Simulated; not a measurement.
# What r²SCAN and CCSD(T) cost for KSi2H2

KSi2H2 (SMILES [SiH2]=[Si+][K]) has 5 atoms, and is taken here with a charge of +1 and with spin multiplicity 1. A run at the CCSD(T)/def2-TZVPP level (145 basis functions) finished in 23 s, on 1 thread of an Arm Neoverse V2. Every run below took under a minute.

Neighbour distances: K–Si 3.61 Å, Si–Si 2.23 Å, Si–H 1.49 Å. Single points, computed with an electronic-structure code. Each run used 1 thread of an Arm Neoverse V2.
- PBE0 (def2-TZVPD, 140 functions; also forces): 5.4 s; energy −1179.43946 hartree, HOMO–LUMO gap 2.63 eV
- CCSD(T) (def2-TZVPP, 145 functions; 15 frozen orbitals): 23 s; energy −1178.38142 hartree, correlation energy −0.42629 hartree

No ratio is drawn from the two times, since the runs differ in settings.

Another geometry was used too. Neighbour distances: K–Si 3.78 Å, Si–Si 2.22 Å, Si–H 1.47 to 1.48 Å. Single point, run with an electronic-structure code. Settings: def2-SVP (70 functions); no search from other starts. r²SCAN-D4 took 2.0 s on 1 thread of an Arm Neoverse V2. Result: energy −1179.48539 hartree.

The CCSD(T)/def2-TZVPP run was launched with `dft run input.yaml --threads 1 --pin off --max-ram 2610MiB --events-out events.jsonl --progress --plain --runs-dir runs`.

Each time is the wall time of a single run on a shared host, where other jobs can slow it. The program was a development build of December 2026, and later builds may differ in speed. Unless noted, its times include a search for a lower state from other starts. Results belong to these settings; their convergence is not shown here.
